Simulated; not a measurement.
# Zn47O48 at 3 levels of theory: results, times and hardware

The system is a supercell of composition Zn47O48 with a charge of −1 per cell. A run at the HSE06 level (95 atoms, 1×1×1 shifted k mesh) took 93 s, on one NVIDIA GB200 GPU and 8 threads of an Arm Neoverse V2.

Cell: 95 atoms, edges of 11.362, 11.362 and 10.588 Å, angles of 90°, 90° and 120°, 12.46 Å³ per atom. Single points with forces, run with an electronic-structure code. Settings: a 1×1×1 k mesh; spin-polarised; total moment held. Each one ran with one NVIDIA H100 GPU and 4 threads of an AMD EPYC 7R13 (Zen 3).
- PBE (plane waves to 420 eV with PAW (an earlier set); started from an earlier run): 3.0 s; no gap, largest force 0.010 eV/Å, net moment 1.00 μB
- r²SCAN (plane waves to 500 eV with PAW (an earlier set)): 6.8 s; no gap, largest force 0.198 eV/Å, net moment 1.00 μB

No cost ratio is given, since the runs differ in settings.

Another structure of this composition: 95 atoms, edges of 9.690, 11.189 and 10.429 Å, angles of 90°, 11.90 Å³ per atom. Single point with forces, populations and analysis of states, run with an electronic-structure code. Settings: plane waves to 420 eV with PAW; a 1×1×1 shifted k mesh; spin-polarised; symmetry off. HSE06 took 93 s on one NVIDIA GB200 GPU and 8 threads of an Arm Neoverse V2. Result: gap 0.42 eV, largest force 0.550 eV/Å, net moment 1.00 μB.

At one k point in this cell, the results of HSE06 may be off. The forces show that the atoms are well away from equilibrium.

The HSE06 run was launched with `dft run in.yaml --threads 8 --pin off --max-ram 118750MiB --runs-dir r --events-out ev --progress --plain --backend cuda --devices 0, --max-vram 170GiB`.

Each time is the wall time of a single run on a shared host, where other jobs can slow it. Other jobs may have used the GPU too. The program was a development build of December 2026, and later builds may differ in speed. With spin, its times can include a search for a lower state. Gaps lie between the cell's highest filled and lowest empty level on the k mesh. The 1×1×1 mesh is coarse, and a denser one would cost more. The results hold for the settings shown, and need not be converged.
